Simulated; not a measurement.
Timings for InSiNH2: HF and r²SCAN

InSiNH2 has 5 atoms, and is taken here as neutral and with spin multiplicity 1. A run at the r²SCAN-D4/def2-SVP level (68 basis functions) needed 0.50 s, on 2 threads of an Intel Xeon 6975P-C (Granite Rapids). Every run below took under ten seconds.

Neighbour distances: In–Si 2.92 Å, Si–N 1.59 Å, N–H 1.00 Å. No bond of normal length joins InSiNH and H, which come within 2.18 Å. Single points, run with an electronic-structure code. Each run used 2 threads of an Intel Xeon 6975P-C (Granite Rapids).

Method     Basis                    Energy (hartree)  HOMO–LUMO gap (eV)  Wall time  Notes
r²SCAN-D4  def2-SVP (68 functions)  −535.39763        2.36                0.50 s     no search from other starts; core potential
HF         STO-3G (43 functions)    −6023.18286       –                   0.26 s

No cost ratio is given, since the runs differ in settings.

The r²SCAN-D4/def2-SVP run was launched with:
    dft run input.yaml --threads 2 --pin off --max-ram 4350MiB --events-out events.jsonl --progress --plain --runs-dir runs

Each time is the wall time of a single run on a shared host, where other jobs can slow it. The program was a development build of December 2026, and later builds may differ in speed. Unless noted, its times include a search for a lower state from other starts. Results belong to these settings; their convergence is not shown here.
